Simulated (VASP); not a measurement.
# WF3 at 2 levels of theory: results, times and hardware

The system is a crystal of composition WF3. A run at the r²SCAN level (8 atoms, 6×12×6 k mesh) needed 40 min in VASP, with 1 MPI rank on an Intel Xeon.

Cell: 8 atoms, space group P2_1/m, edges of 6.433, 2.656 and 7.675 Å, angles of 90°, 114.5° and 90°, 14.92 Å³ per atom. Single points with forces and stress, computed with VASP 6.6.1. Settings: a 6×12×6 k mesh; no spin polarisation.

| Method | Basis | Gap (eV) | Pressure (GPa) | Largest force (eV/Å) | Wall time | Hardware | Notes |
| --- | --- | --- | --- | --- | --- | --- | --- |
| PBE | PAW (F, W_sv), 600 eV | none | 1.0 | 0.206 | 10 min | 1 MPI rank, AMD EPYC (Zen 5) |  |
| r²SCAN | PAW (F, W_sv), 660 eV | none | −3.0 | 0.254 | 40 min | 1 MPI rank, Intel Xeon | also fields on a grid |

No ratio is drawn from the two times, since the runs differ in hardware and settings. The time of r²SCAN includes a first step with PBE, which took 12 min.

Each step of the r²SCAN run was launched with `mpirun -np 1 vasp_std > vasp.out`.

Times are wall-clock times, each measured once on a shared host, where other jobs can slow it. The results hold for the settings shown, and need not be converged.
